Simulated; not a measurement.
# What BLYP and ωB97X cost for C3H9N

C3H9N has 13 atoms, and is taken here with a charge of −1 and with spin multiplicity 2. A run at the ωB97X/aug-cc-pVTZ level (391 basis functions) took 1.9 min, on 4 threads of an Intel Xeon Platinum 8488C (Sapphire Rapids). Every run below took under five minutes.

Neighbour distances: C–N 1.44 Å, C–H 1.09 to 1.11 Å. Single points with forces, run with an electronic-structure code. Settings: unrestricted. Each one ran with 4 threads of an Intel Xeon Platinum 8488C (Sapphire Rapids).

| Method | Basis | Energy (hartree) | Wall time | Notes |
| --- | --- | --- | --- | --- |
| BLYP | def2-mTZVP (103 functions) | −174.33020 | 1.3 s | no search from other starts |
| r²SCANh-D3(BJ)-ATM | 6-31G (54 functions) | −174.21006 | 2.0 s | no search from other starts; scalar-relativistic |
| ωB97X | aug-cc-pVTZ (391 functions) | −174.46545 | 1.9 min | density fitting |

No ratio to BLYP/def2-mTZVP is drawn for r²SCANh-D3(BJ)-ATM/6-31G or ωB97X/aug-cc-pVTZ, since the runs differ in settings.

The ωB97X/aug-cc-pVTZ run was launched with `dft run in.yaml --threads 4 --pin off --events-out ev --progress --plain --max-ram 10444MiB`.

Each time is the wall time of a single run on a host shared with other jobs, which makes it rough. The times of the program are those of a development build of December 2026. Unless noted, its times include a search for a lower state from other starts. The results hold for the settings shown, and need not be converged.
